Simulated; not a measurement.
# The cost of calculations on GeSiNH2F

GeSiNH2F (SMILES N=[SiH][Ge][F]) has 6 atoms, and is taken here as neutral and with spin multiplicity 1. A run at the r²SCAN-D4/def2-SVP level (88 basis functions) finished in 1.1 s, on 2 threads of an Arm Neoverse V2. Every run below took under ten seconds.

Neighbour distances include: Ge–Si 2.46 Å, Ge–F 1.83 Å, Si–N 1.62 Å, Si–H 1.48 Å. Single points, computed with an electronic-structure code. Hardware for each run: 2 threads of an Arm Neoverse V2.

| Method | Basis | Energy (hartree) | Wall time | Notes |
| --- | --- | --- | --- | --- |
| r²SCAN-D4 | def2-SVP (88 functions) | −2521.68479 | 1.1 s | no search from other starts |
| HF | STO-3G (39 functions) | −2490.16374 | 0.16 s |  |

No cost ratio is given, since the runs differ in settings.

The r²SCAN-D4/def2-SVP run was launched with `dft run input.yaml --threads 2 --pin off --max-ram 4350MiB --events-out events.jsonl --progress --plain --runs-dir runs`.

Times are wall-clock times, each measured once on a shared host, where other jobs can slow it. The times of the program are those of a development build of December 2026. Unless noted, its times include a search for a lower state from other starts. Results belong to these settings; their convergence is not shown here.
